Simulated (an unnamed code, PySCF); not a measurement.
# C2H10BNSi2 at 4 levels of theory: results, times and hardware

C2H10BNSi2 (SMILES BN([SiH3])[SiH2]C=C) has 16 atoms, and is taken here as neutral and with spin multiplicity 1. A run at the CCSD(T)/def2-SVP level (142 basis functions) finished in 38 s in the unnamed code, on 2 threads of an Arm Neoverse V2.

Neighbour distances include: Si–N 1.79 Å, Si–C 1.87 Å, C–C 1.35 Å, B–N 1.42 Å. Single points, computed with the unnamed code. Each one ran with 2 threads of an Arm Neoverse V2.

| Method | Basis | Energy (hartree) | Correlation energy (hartree) | Wall time | Notes |
| --- | --- | --- | --- | --- | --- |
| MP2 | def2-TZVPP (348 functions) | −739.57945 | −0.88652 | 19 s | 14 frozen orbitals |
| CCSD(T) | def2-SVP (142 functions) | −739.13243 | −0.82585 | 38 s | 14 frozen orbitals |

No ratio is drawn from the two times, since the runs differ in settings.

Another geometry was used too. Neighbour distances include: Si–N 1.76 Å, Si–C 1.88 Å, B–N 1.40 Å, C–C 1.32 Å. NMR calculation with field gradients and fields on a grid, computed with PySCF 2.14.0 (with in-house routines). Settings: pcSseg-1 (166 functions); density fitting; PBE0 on 1 thread of an Arm Neoverse N1. Result: mean C shielding 45.3 ppm, mean H shielding 26.14 ppm, HOMO–LUMO gap 7.49 eV.

Another geometry was used too. Neighbour distances include: Si–N 1.76 Å, Si–C 1.88 Å, C–C 1.32 Å, B–N 1.40 Å. Single point, computed with the unnamed code. Settings: def2-SVP (142 functions); no search from other starts. r²SCAN-D4 took 3.9 s on 2 threads of an Arm Neoverse V2. Result: energy −740.38960 hartree, HOMO–LUMO gap 5.91 eV.

The CCSD(T)/def2-SVP run was launched with `dft run input.yaml --threads 2 --pin off --max-ram 5220MiB --events-out events.jsonl --progress --plain --runs-dir runs`.

Times are wall-clock times, each measured once on a shared host, where other jobs can slow it. The unnamed code was a development build of December 2026, and later builds may differ in speed. Unless noted, its times include a search for a lower state from other starts. Results belong to these settings; their convergence is not shown here.
